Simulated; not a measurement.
# The cost of calculations on CoC63

The system is a supercell of composition CoC63 with a charge of +1 per cell. A run at the HSE06 level (64 atoms, 1×1×1 shifted k mesh) finished in 58 s, on 7 threads of an Arm Neoverse V2.

Cell: 64 atoms, edges of 7.108 Å, angles of 90°, 5.61 Å³ per atom. Single point with forces, populations and analysis of states, run with an electronic-structure code. Settings: plane waves to 420 eV with PAW; a 1×1×1 shifted k mesh; no spin polarisation; symmetry off. HSE06 took 58 s on 7 threads of an Arm Neoverse V2. Result: largest force 0.209 eV/Å.

At one k point in this cell, the results of HSE06 may be off.

Starting cell: 64 atoms, edges of 7.108 Å, angles of 90°, 5.61 Å³ per atom. Its atoms' positions may differ from those above. Relaxation of the atoms, computed with an electronic-structure code. Further output: populations. Settings: plane waves to 420 eV with PAW; a 1×1×1 shifted k mesh; no spin polarisation; symmetry off. PBEsol took 18 s on 7 threads of an Arm Neoverse V2. Result: gap 2.59 eV.

The HSE06 run was launched with `dft run in.yaml --threads 7 --pin off --max-ram 13300MiB --runs-dir r --events-out ev --progress --plain`.

Times are wall-clock times, each measured once on a host shared with other jobs, which makes it rough. The times of the program are those of a development build of December 2026. Gaps lie between the cell's highest filled and lowest empty level on the k mesh. The 1×1×1 mesh is coarse, and a denser one would cost more. The results hold for the settings shown, and need not be converged.
